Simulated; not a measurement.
# Timings for AlSnSiH6: MP2 and CCSD(T)

AlSnSiH6 has 9 atoms, and is taken here as neutral and with spin multiplicity 2. A run at the CCSD(T)/def2-SVP level (92 basis functions) needed 16 s, on 2 threads of an Arm Neoverse V2. Every run below took under a minute.

Neighbour distances include: Sn–Si 2.64 Å, Al–Sn 2.70 Å, Sn–H 2.02 Å, Si–H 1.50 Å. Single points, computed with an electronic-structure code. Settings: unrestricted; core potential. Hardware for each run: 2 threads of an Arm Neoverse V2.

| Method | Basis | Energy (hartree) | Correlation energy (hartree) | Wall time | Notes |
| --- | --- | --- | --- | --- | --- |
| MP2 | def2-TZVPP (218 functions) | −748.20788 | −0.52780 | 9.9 s | 14 frozen orbitals |
| CCSD(T) | def2-SVP (92 functions) | −747.82104 | −0.33704 | 16 s | 14 frozen orbitals |

No ratio is drawn from the two times, since the runs differ in settings.

The CCSD(T)/def2-SVP run was launched with `dft run input.yaml --threads 2 --pin off --max-ram 4350MiB --events-out events.jsonl --progress --plain --runs-dir runs`.

Each time is the wall time of a single run on a host shared with other jobs, which makes it rough. The program was a development build of December 2026, and later builds may differ in speed. Unless noted, its times include a search for a lower state from other starts. The results hold for the settings shown, and need not be converged.
